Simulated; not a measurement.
# How long does r²SCAN take for TaAl3?

The system is a crystal of composition TaAl3. A relaxation of cell and atoms at the r²SCAN level (4 atoms, 16×16×16 k mesh) needed 3.2 min, on 1 thread of an Arm Neoverse V2. Every run below took under five minutes.

Starting cell: 4 atoms, space group I4/mmm, edges of 5.061 Å, angles of 135.4°, 135.4° and 64.9°, 15.75 Å³ per atom. Relaxations of cell and atoms, computed with an electronic-structure code. Further output: fields on a grid. Settings: a 16×16×16 k mesh; no spin polarisation. Hardware for each run: 1 thread of an Arm Neoverse V2.

| Method | Basis | Relaxed volume (Å³/atom) | Gap (eV) | Wall time |
| --- | --- | --- | --- | --- |
| LDA | PAW, 420 eV | 15.20 | none | 1.8 min |
| PBEsol-D3(BJ) | PAW, 420 eV | 15.07 | none | 2.0 min |
| r²SCAN | PAW, 500 eV | 15.64 | none | 3.2 min |

No ratio to LDA is drawn for r²SCAN, since the runs differ in settings.

The r²SCAN run was launched with `dft run input.yaml --threads 1 --pin off --max-ram 3072MiB --backend cpu --events-out ev --progress --plain --runs-dir out`.

Times are wall-clock times, each measured once on a shared host, where other jobs can slow it. The program was a development build of December 2026, and later builds may differ in speed. Results belong to these settings; their convergence is not shown here.
